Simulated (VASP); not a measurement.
# What PBE and r²SCAN cost for SbNTe

The system is a crystal of composition SbNTe. A relaxation of cell and atoms at the r²SCAN level (6 atoms, 6×6×2 k mesh) took 38 min in VASP, with 1 MPI rank on an AMD EPYC (Zen 5).

Starting cell: 6 atoms, space group P4/nmm, edges of 3.957, 3.957 and 9.768 Å, angles of 90°, 25.50 Å³ per atom. Relaxations of cell and atoms, run with VASP 6.6.1. Settings: a 6×6×2 k mesh; no spin polarisation.
- PBE-D4 (plane waves to 600 eV with PAW (N, Sb, Te)): 12 min with 1 MPI rank on an Intel Xeon; relaxed volume 22.51 Å³/atom, no gap
- RPBE (plane waves to 600 eV with PAW (N, Sb, Te)): 17 min with 1 MPI rank on an Intel Xeon; relaxed volume 30.88 Å³/atom, gap 0.26 eV
- r²SCAN (plane waves to 660 eV with PAW (N, Sb, Te)): 38 min with 1 MPI rank on an AMD EPYC (Zen 5); relaxed volume 24.96 Å³/atom, gap 0.12 eV

No ratio to PBE-D4 is drawn for r²SCAN, since the runs differ in hardware and settings. The time of r²SCAN includes a first relaxation with PBE, which took 10 min.

Each step of the r²SCAN run was launched with `mpirun -np 1 vasp_std > vasp.out`.

Times are wall-clock times, each measured once on a host shared with other jobs, which makes it rough. Gaps are read on the k mesh, which can miss the band edges. Results belong to these settings; their convergence is not shown here.
